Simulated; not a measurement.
# The cost of calculations on C3H6KNa

C3H6KNa has 11 atoms, and is taken here as neutral and with spin multiplicity 1. A run at the r²SCAN-D4/def2-SVP level (111 basis functions) finished in 3.3 s, on 2 threads of an Arm Neoverse V1. Every run below took under ten seconds.

Neighbour distances include: K–C 2.78 to 3.19 Å, Na–C 2.48 to 2.76 Å, C–C 1.35 to 1.43 Å, Na–H 1.59 Å. Single points, run with an electronic-structure code. Each run used 2 threads of an Arm Neoverse V1.

| Method | Basis | Energy (hartree) | Wall time | Notes |
| --- | --- | --- | --- | --- |
| r²SCAN-D4 | def2-SVP (111 functions) | −879.69690 | 3.3 s | no search from other starts |
| HF | STO-3G (43 functions) | −868.44726 | 0.22 s |  |

No ratio is drawn from the two times, since the runs differ in settings.

The r²SCAN-D4/def2-SVP run was launched with `dft run input.yaml --threads 2 --pin off --max-ram 4350MiB --events-out events.jsonl --progress --plain --runs-dir runs`.

Times are wall-clock times, each measured once on a shared host, where other jobs can slow it. The times of the program are those of a development build of December 2026. Unless noted, its times include a search for a lower state from other starts. The results hold for the settings shown, and need not be converged.
